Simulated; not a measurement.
# What HF and PBE0 cost for Si2H7O2F

Si2H7O2F has 12 atoms, and is taken here as neutral and with spin multiplicity 1. A geometry optimisation at the PBE0-D4/def2-SVP level (113 basis functions) took 20 s, on 2 threads of an Intel Xeon 6975P-C (Granite Rapids). Every run below took under a minute.

Neighbour distances at the start: Si–O 1.66 to 1.73 Å, Si–H 1.48 to 1.49 Å, F–H 0.91 Å, O–H 0.96 Å. No bond of normal length joins Si2H6O2 and HF, which come within 2.26 Å. Geometry optimisation, run with an electronic-structure code. Settings: def2-SVP (113 functions). PBE0-D4 took 20 s on 2 threads of an Intel Xeon 6975P-C (Granite Rapids). Result: energy −832.71967 hartree, dipole 3.23 D.

Neighbour distances at the start: Si–O 1.64 to 1.72 Å, Si–H 1.47 to 1.48 Å, F–H 0.90 Å, O–H 0.95 Å. No bond of normal length joins Si2H6O2 and HF, which come within 2.26 Å. Geometry optimisation, computed with an electronic-structure code. Settings: def2-SVP (113 functions). HF took 53 s on 2 threads of an Arm Neoverse V1. Result: energy −830.85968 hartree, dipole 3.79 D.

The PBE0-D4 run was launched with `dft run input.yaml --threads 2 --pin off --max-ram 3072MiB --backend cpu --events-out ev --progress --plain --runs-dir out`.

Each time is the wall time of a single run on a shared host, where other jobs can slow it. The times of the program are those of a development build of December 2026. Unless noted, its times include a search for a lower state from other starts. The results hold for the settings shown, and need not be converged.
